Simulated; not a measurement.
Timings for SiC5: PBE and r²SCAN

The system is a crystal of composition SiC5. A run at the r²SCAN level (6 atoms, 12×12×12 k mesh) took 65 s, on 1 thread of an Arm Neoverse V2.

Cell: 6 atoms, space group R32, edges of 5.204 Å, angles of 53.1°, 13.92 Å³ per atom. Single points with forces and stress, computed with an electronic-structure code. Settings: a 12×12×12 k mesh; no spin polarisation. Each one ran with 1 thread of an Arm Neoverse V2.

Method  Basis        Gap (eV)  Pressure (GPa)  Largest force (eV/Å)  Wall time  Notes
PBE     PAW, 420 eV  none      0.0             0.002                 3.3 min    also bands on a path, DOS, Bader charges, populations and fields on a grid
r²SCAN  PAW, 500 eV  none      −2.4            0.166                 65 s

No ratio is drawn from the two times, since the runs differ in settings.

The r²SCAN run was launched with:
    dft run input.yaml --threads 1 --pin off --max-ram 2560MiB --backend cpu --events-out ev --progress --plain --runs-dir out

Each time is the wall time of a single run on a host shared with other jobs, which makes it rough. The program was a development build of December 2026, and later builds may differ in speed. The results hold for the settings shown, and need not be converged.
